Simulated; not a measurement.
# The cost of calculations on Mo5Ge3

The system is a periodic cell of composition Mo5Ge3. A relaxation of cell and atoms at the r²SCAN level (16 atoms, 4×4×4 k mesh) needed 4.8 min, on 1 thread of a virtual AMD Turin (Zen 5). Every run below took under five minutes.

Starting cell: 16 atoms, edges of 7.479, 7.479 and 5.129 Å, angles of 90°, 90° and 60°, 15.53 Å³ per atom. Relaxations of cell and atoms, computed with an electronic-structure code. Settings: no spin polarisation.
- PBE (plane waves to 420 eV with PAW; 6×6×8 mesh): 3.7 min on 4 threads of an Arm Neoverse V1; relaxed volume 15.46 Å³/atom, no gap
- r²SCAN (plane waves to 500 eV with PAW; 4×4×4 mesh): 4.8 min on 1 thread of a virtual AMD Turin (Zen 5); relaxed volume 15.22 Å³/atom, no gap

No cost ratio is given, since the runs differ in hardware and settings.

The r²SCAN run was launched with `dft run input.yaml --threads 1 --pin off --max-ram 3072MiB --backend cpu --events-out ev --progress --plain --runs-dir out`.

Times are wall-clock times, each measured once on a shared host, where other jobs can slow it. The program was a development build of December 2026, and later builds may differ in speed. The results hold for the settings shown, and need not be converged.
